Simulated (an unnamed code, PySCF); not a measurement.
# Timings for C6H6: CCSD(T) and more

C6H6 (SMILES C#CC#CCC) has 12 atoms, and is taken here as neutral and with spin multiplicity 1. A run at the CCSD(T)/def2-SVP level (114 basis functions) took 18 s in the unnamed code, on 2 threads of an Arm Neoverse V1.

Neighbour distances: C–C 1.20 to 1.53 Å, C–H 1.05 to 1.09 Å. TDDFT calculations with polarisability, computed with PySCF 2.14.0 (with in-house routines). Settings: def2-SVPD (168 functions); density fitting. Each one ran with 1 thread of an Arm Neoverse V2.
- HCTH407 (6 singlets): lowest singlet excitation 4.74 eV, HOMO–LUMO gap 4.72 eV
- PBE0 (6 singlets and 2 triplets; also fields on a grid): lowest singlet excitation 4.78 eV, HOMO–LUMO gap 6.68 eV

Another geometry was used too. Neighbour distances: C–C 1.22 to 1.54 Å, C–H 1.07 to 1.10 Å. Single points, run with the unnamed code. Each run used 2 threads of an Arm Neoverse V1.
- MP2 (def2-TZVPP, 270 functions; 6 frozen orbitals): 9.3 s; energy −231.60995 hartree, correlation energy −0.94781 hartree
- CCSD(T) (def2-SVP, 114 functions; 6 frozen orbitals): 18 s; energy −231.27018 hartree, correlation energy −0.86251 hartree

No ratio is drawn from the two times, since the runs differ in settings.

Neighbour distances: C–C 1.20 to 1.53 Å, C–H 1.05 to 1.09 Å. Single point, computed with the unnamed code. Settings: def2-SVP (114 functions); no search from other starts. r²SCAN-D4 took 2.3 s on 2 threads of an Arm Neoverse V1. Result: energy −231.80191 hartree, HOMO–LUMO gap 5.11 eV.

The CCSD(T)/def2-SVP run was launched with `dft run input.yaml --threads 2 --pin off --max-ram 5220MiB --events-out events.jsonl --progress --plain --runs-dir runs`.

Each time is the wall time of a single run on a host shared with other jobs, which makes it rough. The unnamed code was a development build of December 2026, and later builds may differ in speed. Unless noted, its times include a search for a lower state from other starts. The results hold for the settings shown, and need not be converged.
